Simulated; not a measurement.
The cost of calculations on C5H8OSi

C5H8OSi (SMILES C#CC[SiH2]CC=O) has 15 atoms, and is taken here as neutral and with spin multiplicity 1. A run at the CCSD(T)/def2-SVP level (142 basis functions) took 83 s, on 2 threads of an Intel Xeon at 2.5 GHz (Skylake/Cascade Lake). Every run below took under five minutes.

Neighbour distances include: Si–C 1.91 to 1.92 Å, C–O 1.22 Å, C–C 1.22 to 1.50 Å, Si–H 1.50 to 1.51 Å. Single points, computed with an electronic-structure code. Each one ran with 2 threads of an Intel Xeon at 2.5 GHz (Skylake/Cascade Lake).

Method   Basis                       Energy (hartree)  Correlation energy (hartree)  Wall time  Notes
MP2      def2-TZVPP (340 functions)  −558.99733        −1.15774                      48 s       11 frozen orbitals
CCSD(T)  def2-SVP (142 functions)    −558.47123        −1.04103                      83 s       11 frozen orbitals

No ratio is drawn from the two times, since the runs differ in settings.

Another geometry was used too. Neighbour distances include: Si–C 1.91 to 1.93 Å, C–O 1.20 Å, C–C 1.20 to 1.47 Å, Si–H 1.47 Å. Single point, run with an electronic-structure code. Settings: def2-SVP (142 functions); no search from other starts. r²SCAN-D4 took 11 s on 2 threads of an Intel Xeon at 2.5 GHz (Skylake/Cascade Lake). Result: energy −559.50967 hartree, HOMO–LUMO gap 4.48 eV.

The CCSD(T)/def2-SVP run was launched with:
    dft run input.yaml --threads 2 --pin off --max-ram 5220MiB --events-out events.jsonl --progress --plain --runs-dir runs

Each time is the wall time of a single run on a shared host, where other jobs can slow it. The times of the program are those of a development build of December 2026. Unless noted, its times include a search for a lower state from other starts. Results belong to these settings; their convergence is not shown here.
